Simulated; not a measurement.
# Timings for Si2H3O2Cl2F: PBE, CCSD(T) and more

Si2H3O2Cl2F (SMILES O[Si](O)(Cl)[SiH](F)Cl) has 10 atoms, and is taken here as neutral and with spin multiplicity 1. A run at the CCSD(T)/def2-TZVPP level (303 basis functions) needed 14 s, on one NVIDIA H100 GPU and 2 threads of an AMD EPYC 7R13 (Zen 3). Every run below took under a minute.

Neighbour distances include: Si–Cl 2.04 to 2.06 Å, Si–Si 2.34 Å, Si–F 1.60 Å, Si–O 1.62 to 1.63 Å. Single points, run with an electronic-structure code. Each one ran with one NVIDIA H100 GPU and 2 threads of an AMD EPYC 7R13 (Zen 3).

| Method | Basis | Energy (hartree) | Correlation energy (hartree) | HOMO–LUMO gap (eV) | Dipole (D) | Wall time | Notes |
| --- | --- | --- | --- | --- | --- | --- | --- |
| PBE-D4 | def2-TZVPP (303 functions) | −1751.01443 | – | 5.48 | 2.31 | 5.5 s | also forces |
| r²SCAN-D4 | def2-TZVPP (303 functions) | −1751.71424 | – | 6.08 | 2.38 | 5.5 s | also forces |
| PBE0-D4 | def2-TZVPP (303 functions) | −1751.14245 | – | 7.63 | – | 4.9 s |  |
| ωB97M-V | def2-TZVPP (303 functions) | −1751.78903 | – | 11.51 | 2.36 | 8.5 s | also forces |
| ωB97X-V | def2-TZVPP (303 functions) | −1751.61920 | – | 12.03 | – | 6.5 s |  |
| B2PLYP | def2-TZVPP (303 functions) | −1751.28972 | – | – | – | 7.0 s | 23 frozen orbitals |
| MP2 | def2-QZVPP (541 functions) | −1749.74522 | −1.45315 | – | – | 7.5 s | 23 frozen orbitals |
| CCSD(T) | def2-TZVPP (303 functions) | −1749.66470 | −1.42879 | – | – | 14 s | 23 frozen orbitals |

No ratio to PBE-D4/def2-TZVPP is drawn for the higher levels, because of different settings or a GPU on a shared host.

The CCSD(T)/def2-TZVPP run was launched with `dft run in.yaml --threads 2 --pin off --events-out ev --progress --plain --max-ram 32768MiB --backend cuda --devices 0, --max-vram 18GiB`.

Times are wall-clock times, each measured once on a shared host, where other jobs can slow it. Other jobs may have used the GPU too. The program was a development build of December 2026, and later builds may differ in speed. Unless noted, its times include a search for a lower state from other starts. The results hold for the settings shown, and need not be converged.
